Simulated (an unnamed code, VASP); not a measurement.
# What r²SCAN cost for ZrPdSe3

The system is a crystal of composition ZrPdSe3. A relaxation of cell and atoms at the r²SCAN+rVV10 level (10 atoms, 4×4×4 k mesh) finished in 3.2 min in the unnamed code, on 2 threads of an AMD EPYC 7R13 (Zen 3).

Starting cell: 10 atoms, space group R3c, edges of 7.164 Å, angles of 53.5°, 22.04 Å³ per atom. Relaxation of cell and atoms, run with the unnamed code. Settings: plane waves to 500 eV with PAW; a 4×4×4 k mesh; no spin polarisation. r²SCAN+rVV10 took 3.2 min on 2 threads of an AMD EPYC 7R13 (Zen 3). Result: relaxed volume 22.58 Å³/atom, no gap.

The cell is the same as at the start above. Single point with forces and stress, run with VASP 6.6.1. Settings: plane waves to 500 eV with PAW (Pd, Se, Zr_sv); a 4×4×4 k mesh; no spin polarisation. PBEsol result: no gap, pressure 0.2 GPa, largest force 0.010 eV/Å.

The r²SCAN+rVV10 run was launched with `dft run input.yaml --threads 2 --pin off --max-ram 20275MiB --backend cpu --events-out ev --progress --plain --runs-dir out`.

Times are wall-clock times, each measured once on a host shared with other jobs, which makes it rough. The unnamed code was a development build of December 2026, and later builds may differ in speed. The results hold for the settings shown, and need not be converged.
